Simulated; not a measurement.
# What HF and r²SCAN cost for GeSiH5O2Cl

GeSiH5O2Cl has 10 atoms, and is taken here as neutral and with spin multiplicity 1. A run at the r²SCAN-D4/def2-SVP level (121 basis functions) finished in 3.3 s, on 2 threads of an AMD EPYC 7R43 (Zen 3). Every run below took under ten seconds.

Neighbour distances include: Ge–Cl 2.20 Å, Si–O 1.60 to 1.68 Å, Ge–H 1.70 Å, Si–H 1.45 to 1.46 Å. No bond of normal length joins GeHCl and SiH4O2, which come within 2.29 Å. Single points, run with an electronic-structure code. Each run used 2 threads of an AMD EPYC 7R43 (Zen 3).

| Method | Basis | Energy (hartree) | HOMO–LUMO gap (eV) | Wall time | Notes |
| --- | --- | --- | --- | --- | --- |
| r²SCAN-D4 | def2-SVP (121 functions) | −2979.50745 | 3.67 | 3.3 s | no search from other starts |
| HF | STO-3G (51 functions) | −2942.57391 | – | 0.61 s |  |

No cost ratio is given, since the runs differ in settings.

The r²SCAN-D4/def2-SVP run was launched with `dft run input.yaml --threads 2 --pin off --max-ram 4350MiB --events-out events.jsonl --progress --plain --runs-dir runs`.

Times are wall-clock times, each measured once on a shared host, where other jobs can slow it. The program was a development build of December 2026, and later builds may differ in speed. Unless noted, its times include a search for a lower state from other starts. Results belong to these settings; their convergence is not shown here.
